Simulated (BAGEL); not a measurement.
# How long does B3LYP take for C2H2F3?

C2H2F3 has 7 atoms, and is taken here with a charge of +1 and with spin multiplicity 1. A run at the B3LYP/def2-SVP level (80 basis functions) needed 6.0 s in BAGEL, on 1 thread of an Arm Neoverse V2.

Neighbour distances: C–F 1.34 to 1.35 Å, C–C 1.48 Å, C–H 1.08 Å. Single points, run with BAGEL 1.2.2. Settings: def2-SVP (80 functions); density fitting with qzvpp-jkfit. Each run used 1 thread of an Arm Neoverse V2.

| Method | Energy (hartree) | HOMO–LUMO gap (eV) | Wall time |
| --- | --- | --- | --- |
| HF | −374.50327 | 14.93 | 0.92 s |
| B3LYP | −376.20539 | 3.97 | 6.0 s |
| PBE0 | −375.83214 | 4.55 | 6.0 s |

No ratio to HF is drawn for B3LYP or PBE0, because of a very short run.

The B3LYP run was launched with `BAGEL_NUM_THREADS=1 BAGEL calc.json > calc.out`.

Each time is the wall time of a single run on a host shared with other jobs, which makes it rough. The results hold for the settings shown, and need not be converged.
